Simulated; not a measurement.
# Mo2O2: results and run times by method

Mo2O2 has 4 atoms, and is taken here with a charge of +1 and with spin multiplicity 4, which need not be its ground state. A run at the RPA@PBE/def2-TZVP level (142 basis functions) finished in 5.5 s, on 4 threads of an Arm Neoverse V2, building on an earlier run. Every run below took under a minute.

Neighbour distances: Mo–Mo 2.33 Å, Mo–O 1.81 to 2.00 Å. Single points, computed with an electronic-structure code. Settings: def2-TZVP (142 functions); unrestricted; no search from other starts; core potential; started from an earlier run. Hardware for each run: 4 threads of an Arm Neoverse V2.

| Method | Energy (hartree) | Correlation energy (hartree) | Wall time | Notes |
| --- | --- | --- | --- | --- |
| BLYP-D4 | −286.63487 | – | 3.9 s |  |
| PBE-D4 | −286.58856 | – | 3.4 s |  |
| r²SCAN-D4 | −286.67186 | – | 16 s |  |
| HF | −284.62732 | – | 3.5 s |  |
| B3LYP-D4 | −286.69745 | – | 9.0 s |  |
| PBE0-D4 | −286.47262 | – | 8.0 s |  |
| ωB97M-V | −286.41377 | – | 39 s |  |
| RPA@PBE | −286.30058 | −1.85769 | 5.5 s | 2 frozen orbitals |

No ratio to PBE-D4 is drawn for the higher levels, because of a start from an earlier run. ⟨S²⟩ of the unrestricted determinant reaches 5.32, against 3.75 for a pure spin state.

The RPA@PBE run was launched with `dft run in.yaml --threads 4 --pin off --events-out ev --progress --plain --max-ram 3916MiB`.

Times are wall-clock times, each measured once on a shared host, where other jobs can slow it. The times of the program are those of a development build of December 2026. The results hold for the settings shown, and need not be converged.
